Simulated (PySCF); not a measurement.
The cost of calculations on C3H8B2

C3H8B2 (SMILES BC(B)C=C) has 13 atoms, and is taken here as neutral and with spin multiplicity 1. A run at the PBE0/def2-SVP level (110 basis functions) took 59 s in PySCF, on 1 thread of an Intel Xeon at 2.7 GHz. Every run below took under five minutes.

Neighbour distances: C–C 1.32 to 1.49 Å, B–C 1.57 Å, C–H 1.08 to 1.10 Å, B–H 1.17 Å. Single points with forces, run with PySCF 2.14.0. Each run used 1 thread of an Intel Xeon at 2.7 GHz.

Method  Basis                     Energy (hartree)  HOMO–LUMO gap (eV)  Dipole (D)  Wall time  Notes
PBE     cc-pVDZ (110 functions)   −168.48997        2.57                0.26        60 s
SVWN5   def2-SVP (110 functions)  −166.90827        2.47                0.29        35 s
HF      def2-SVP (110 functions)  −167.44451        10.80               0.27        15 s
B3LYP   6-31G* (91 functions)     −168.76990        4.30                0.22        44 s       Cartesian functions
PBE0    def2-SVP (110 functions)  −168.40491        4.72                0.23        59 s

On like hardware and at like settings, PBE0/def2-SVP took about 1.7 times as long as SVWN5/def2-SVP. No ratio to SVWN5/def2-SVP is drawn for B3LYP/6-31G*, since the runs differ in settings.

The PBE0/def2-SVP run was launched with:
    OMP_NUM_THREADS=1 python input.py

Times are wall-clock times, each measured once on a shared host, where other jobs can slow it. Results belong to these settings; their convergence is not shown here.
